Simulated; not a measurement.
# Timings for C3H5NO: SVWN5 and PBE-QIDH

C3H5NO (SMILES NC1CC1=O) has 10 atoms, and is taken here as neutral and with spin multiplicity 3, which need not be its ground state. A run at the PBE-QIDH/def2-TZVPD level (233 basis functions) finished in 13 s, on 2 threads of an Arm Neoverse V1. Every run below took under a minute.

Neighbour distances include: C–O 1.16 Å, C–N 1.40 Å, C–C 1.43 to 1.59 Å, N–H 0.90 to 1.26 Å. The geometry need not be a minimum. Single point with forces, run with an electronic-structure code. Settings: cc-pVTZ-DK (220 functions); unrestricted. SVWN5 took 4.8 s on 2 threads of an Arm Neoverse V1. Result: energy −245.22970 hartree, dipole 1.92 D.

Another geometry was used too. Neighbour distances include: C–O 1.22 Å, C–N 1.47 Å, C–C 1.34 to 1.82 Å, N–H 1.07 to 1.14 Å. No bond of normal length joins C3H4NO and H, which come within 1.52 Å. The geometry need not be a minimum. Single point, computed with an electronic-structure code. Settings: def2-TZVPD (233 functions); unrestricted; no search from other starts. PBE-QIDH (5 frozen orbitals) took 13 s on 2 threads of an Arm Neoverse V1. Result: energy −246.34767 hartree.

The PBE-QIDH/def2-TZVPD run was launched with `dft run in.yaml --threads 2 --pin off --events-out ev --progress --plain --max-ram 4352MiB`.

Each time is the wall time of a single run on a host shared with other jobs, which makes it rough. The times of the program are those of a development build of December 2026. Unless noted, its times include a search for a lower state from other starts. The results hold for the settings shown, and need not be converged.
